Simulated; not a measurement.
# The cost of calculations on NbRu3

The system is a crystal of composition NbRu3. A run at the r²SCAN level (4 atoms, 12×12×6 k mesh) took 19 s, on 1 thread of an Intel Xeon Platinum 8488C (Sapphire Rapids). Every run below took under a minute.

Starting cell: 4 atoms, space group P4/mmm, edges of 4.430, 4.430 and 3.825 Å, angles of 90°, 18.76 Å³ per atom. Relaxation of cell and atoms, run with an electronic-structure code. Settings: plane waves to 420 eV with PAW; a 5×5×5 k mesh; no spin polarisation. PBE took 12 s on 1 thread of an Intel Xeon Platinum 8488C (Sapphire Rapids). Result: relaxed volume 14.80 Å³/atom, no gap.

Another cell: 4 atoms, space group P4/mmm, edges of 2.770, 2.770 and 7.761 Å, angles of 90°, 14.89 Å³ per atom. Single point with forces and stress, run with an electronic-structure code. Settings: plane waves to 500 eV with PAW; a 12×12×6 k mesh; no spin polarisation. r²SCAN took 19 s on 1 thread of an Intel Xeon Platinum 8488C (Sapphire Rapids). Result: no gap, pressure −4.7 GPa, largest force 0.189 eV/Å.

The r²SCAN run was launched with `dft run input.yaml --threads 1 --pin off --max-ram 2560MiB --backend cpu --events-out ev --progress --plain --runs-dir out`.

Each time is the wall time of a single run on a host shared with other jobs, which makes it rough. The program was a development build of December 2026, and later builds may differ in speed. Results belong to these settings; their convergence is not shown here.
